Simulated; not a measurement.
# The cost of calculations on SrIn15O24

The system is a supercell of composition SrIn15O24 with a charge of +1 per cell. A run at the HSE06 level (40 atoms, 1×1×1 shifted k mesh) needed 4.9 min, on 8 threads of an Arm Neoverse V2, building on an earlier run.

Cell: 40 atoms, edges of 8.910 Å, angles of 109.5°, 13.61 Å³ per atom. Single points with forces, run with an electronic-structure code. Settings: a 1×1×1 shifted k mesh; spin-polarised; total moment held. Each one ran with 8 threads of an Arm Neoverse V2.
- PBE (plane waves to 550 eV with PAW (an earlier set)): 20 s; gap 0.07 eV, largest force 0.014 eV/Å, net moment 2.00 μB
- r²SCAN (plane waves to 500 eV with PAW (an earlier set)): 24 s; gap 0.13 eV, largest force 0.154 eV/Å, net moment 2.00 μB
- HSE06 (plane waves to 420 eV with PAW (an earlier set); started from an earlier run; also populations, field gradients and analysis of states): 4.9 min; gap 0.56 eV, largest force 0.193 eV/Å, net moment 2.00 μB

No ratio to PBE is drawn for r²SCAN or HSE06, since the runs differ in settings. At one k point in this cell, the results of HSE06 may be off.

The HSE06 run was launched with `dft run input.yaml --threads 8 --pin off --max-ram 18841MiB --backend cpu --events-out ev --progress --plain --runs-dir out`.

Each time is the wall time of a single run on a shared host, where other jobs can slow it. The program was a development build of December 2026, and later builds may differ in speed. With spin, its times can include a search for a lower state. Gaps lie between the cell's highest filled and lowest empty level on the k mesh. The 1×1×1 mesh is coarse, and a denser one would cost more. The results hold for the settings shown, and need not be converged.
